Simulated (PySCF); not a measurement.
# The cost of calculations on C7H4F4

C7H4F4 (SMILES Fc1ccccc1C(F)(F)F) has 15 atoms, and is taken here as neutral and with spin multiplicity 1. An NMR calculation at the PBE0/pcSseg-1 level (207 basis functions) took 19 s in PySCF, on 2 threads of an Intel Xeon at 2.6 GHz.

Neighbour distances: C–F 1.33 to 1.34 Å, C–C 1.39 to 1.50 Å, C–H 1.09 Å. NMR calculations, run with PySCF 2.14.0 (with in-house routines). Settings: density fitting. Each one ran with 2 threads of an Intel Xeon at 2.6 GHz.

| Method | Basis | Mean C shielding (ppm) | Mean H shielding (ppm) | HOMO–LUMO gap (eV) | Wall time | Notes |
| --- | --- | --- | --- | --- | --- | --- |
| PBE | pcSseg-2 (452 functions) | 41.1 | 23.71 | 4.56 | 87 s |  |
| PBE0 | pcSseg-1 (207 functions) | 49.6 | 23.74 | 6.55 | 19 s | also field gradients |

No cost ratio is given, since the runs differ in settings.

Each time is the wall time of a single run on a host shared with other jobs, which makes it rough. Results belong to these settings; their convergence is not shown here.
